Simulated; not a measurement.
# The cost of calculations on Sc7W

The system is a crystal of composition Sc7W. A run at the r²SCAN level (8 atoms, 6×6×6 k mesh) finished in 26 s, on 1 thread of an Intel Xeon 6975P-C (Granite Rapids). Every run below took under five minutes.

Cell: 8 atoms, space group P-6m2, edges of 6.448, 6.448 and 4.990 Å, angles of 90°, 90° and 120°, 22.46 Å³ per atom. Single points with forces and stress, run with an electronic-structure code. Settings: a 6×6×6 k mesh; no spin polarisation. Hardware for each run: 1 thread of an Intel Xeon 6975P-C (Granite Rapids).

| Method | Basis | Gap (eV) | Pressure (GPa) | Largest force (eV/Å) | Wall time | Notes |
| --- | --- | --- | --- | --- | --- | --- |
| PBE | PAW, 420 eV | none | 0.0 | 0.003 | 1.9 min | also bands on a path, DOS, Bader charges, populations and fields on a grid |
| r²SCAN | PAW, 500 eV | none | 0.2 | 0.030 | 26 s |  |

No ratio is drawn from the two times, since the runs differ in settings.

The r²SCAN run was launched with `dft run input.yaml --threads 1 --pin off --max-ram 2560MiB --backend cpu --events-out ev --progress --plain --runs-dir out`.

Each time is the wall time of a single run on a shared host, where other jobs can slow it. The times of the program are those of a development build of December 2026. Results belong to these settings; their convergence is not shown here.
